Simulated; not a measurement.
# CGa: results and run times by method

CGa has 2 atoms, and is taken here with a charge of −1 and with spin multiplicity 1. A run at the RPA@PBE/aug-cc-pVTZ level (105 basis functions) finished in 50 s, on 1 thread of an AMD EPYC 7R13 (Zen 3).

Neighbour distances: Ga–C 1.89 Å. Single points, run with an electronic-structure code. Settings: aug-cc-pVTZ (105 functions); unrestricted. Hardware for each run: 1 thread of an AMD EPYC 7R13 (Zen 3).

| Method | Energy (hartree) | Correlation energy (hartree) | Wall time | Notes |
| --- | --- | --- | --- | --- |
| PBE | −1962.50992 | – | 41 s |  |
| r²SCAN | −1962.81544 | – | 69 s |  |
| HF | −1961.00997 | – | 25 s |  |
| B3LYP | −1962.90126 | – | 34 s |  |
| PBE0 | −1962.54074 | – | 44 s |  |
| ωB97M-V | −1962.72066 | – | 81 s |  |
| B2PLYP | −1962.39586 | – | 35 s | 15 frozen orbitals |
| RPA@PBE | −1961.33124 | −0.37287 | 50 s | 15 frozen orbitals |

No ratio to PBE is drawn for the higher levels, because of searches for a lower state. The highest filled level lies above zero in at least one run, where the extra charge is then held only by the finite basis. ⟨S²⟩ of the unrestricted determinant reaches 1.72, against 0.00 for a pure spin state.

The RPA@PBE run was launched with `dft run in.yaml --threads 1 --pin off --events-out ev --progress --plain --max-ram 3968MiB --backend cpu`.

Each time is the wall time of a single run on a shared host, where other jobs can slow it. The times of the program are those of a development build of December 2026. Unless noted, its times include a search for a lower state from other starts. The results hold for the settings shown, and need not be converged.
